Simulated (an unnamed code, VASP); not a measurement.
# How long does G₀W₀@PBE take for CdF2?

The system is a crystal of composition CdF2. A run at the G₀W₀@PBE level (3 atoms, 3×3×3 k mesh) needed 52 s in VASP, with 4 MPI ranks on an Intel Xeon Platinum 8259CL (Cascade Lake).

Cell: 3 atoms, space group Fm-3m, edges of 3.810 Å, angles of 60°, 13.04 Å³ per atom. Single points, computed with VASP 6.6.1. Settings: no spin polarisation.

| Method | Basis | k mesh | Gap (eV) | Pressure (GPa) | Wall time | Hardware | Notes |
| --- | --- | --- | --- | --- | --- | --- | --- |
| PBE | PAW (Cd, F), 520 eV | 6×6×6 | 3.09 | 6.2 | 6.1 s | 1 MPI rank, Intel Xeon 6975P-C (Granite Rapids) |  |
| r²SCAN | PAW (Cd, F), 520 eV | 6×6×6 | 3.77 | 1.0 | 77 s | 1 MPI rank, Intel Xeon Platinum 8175M (Skylake) |  |
| HF | PAW (Cd, F), 520 eV | 5×5×5 | 15.30 | 5.0 | 17 min | 1 MPI rank, Intel Xeon 6975P-C (Granite Rapids) | also fields on a grid |
| HSE06 | PAW (Cd, F), 520 eV | 6×6×6 | 5.18 | 2.7 | 34 min | 1 MPI rank, Intel Xeon 6975P-C (Granite Rapids) |  |
| PBE0 | PAW (Cd, F), 520 eV | 6×6×6 | 5.93 | 2.4 | 29 min | 4 MPI ranks, Intel Xeon Platinum 8259CL (Cascade Lake) | PRECFOCK = Fast; also bands on a path |
| G₀W₀@PBE | PAW (Cd_GW, F_GW), 600 eV | 3×3×3 | 5.65 | – | 52 s | 4 MPI ranks, Intel Xeon Platinum 8259CL (Cascade Lake) | 192 bands; screening to 160 eV; PRECFOCK = Fast |
| evGW₀@HSE06 | PAW (Cd_GW, F_GW), 600 eV | 3×3×3 | 7.08 | – | 8.4 min | 4 MPI ranks, Intel Xeon Platinum 8488C (Sapphire Rapids) | 192 bands; screening to 160 eV; 4 iterations; PRECFOCK = Fast |
| evGW₀@LDA | PAW (Cd_GW, F_GW), 600 eV | 3×3×3 | 6.25 | – | 2.6 min | 4 MPI ranks, Intel Xeon Platinum 8488C (Sapphire Rapids) | 192 bands; screening to 160 eV; 4 iterations; PRECFOCK = Fast |

No ratio to PBE is drawn for the higher levels, because of different hardware or settings or possibly different loads on the hosts. The gap is 2.09 eV wider with HSE06 than with PBE. The 5.65 eV of G₀W₀@PBE is a quasiparticle gap; its starting point has 3.28 eV. The times of r²SCAN, HF, HSE06 and PBE0 include a first step with PBE, which took 15 s, 5.2 s, 7.2 s and 4.7 s. Of the 2.6 min for evGW₀@LDA, the GW step itself took 2.3 min. A busy host probably lengthened the run of HSE06.

The cell is the same as above. Single points with forces and stress, run with the unnamed code. Settings: no spin polarisation.

| Method | Basis | k mesh | Gap (eV) | Pressure (GPa) | Notes |
| --- | --- | --- | --- | --- | --- |
| PBE | PAW, 420 eV | 6×6×6 | 3.12 | 5.5 |  |
| r²SCAN | PAW, 500 eV | 6×6×6 | 3.81 | 0.0 |  |
| HF | PAW, 420 eV | 5×5×5 | 15.42 | 3.9 | also bands on a path |
| PBE0 | PAW, 420 eV | 6×6×6 | 5.98 | 1.5 | also bands on a path |

No ratio to PBE is drawn for r²SCAN or PBE0, since the runs differ in hardware and settings. The gap is 2.86 eV wider with PBE0 than with PBE.

The starting cell is the same as above. Relaxations of cell and atoms, run with the unnamed code. Settings: no spin polarisation.

| Method | Basis | k mesh | Relaxed volume (Å³/atom) | Gap (eV) | Notes |
| --- | --- | --- | --- | --- | --- |
| PBE-D3(BJ) | PAW, 420 eV | 9×9×9 | 13.45 | 3.02 |  |
| r²SCAN | PAW, 500 eV | 8×8×8 | 13.04 | 3.79 | also fields on a grid |

Starting cell: 3 atoms, space group Fm-3m, edges of 3.807 Å, angles of 60°, 13.01 Å³ per atom. Relaxations of cell and atoms, run with the unnamed code. Settings: plane waves to 420 eV with PAW; no spin polarisation.

| Method | k mesh | Relaxed volume (Å³/atom) | Gap (eV) |
| --- | --- | --- | --- |
| PBEsol | 8×8×8 | 13.01 | 2.94 |
| HSE06 | 6×6×6 | 13.25 | 5.16 |

Each step of the G₀W₀@PBE run was launched with `mpirun -np 4 vasp_std > vasp.out`.

Each time is the wall time of a single run on a host shared with other jobs, which makes it rough. The unnamed code was a development build of December 2026. Gaps are read on the k mesh, which can miss the band edges. The results hold for the settings shown, and need not be converged.
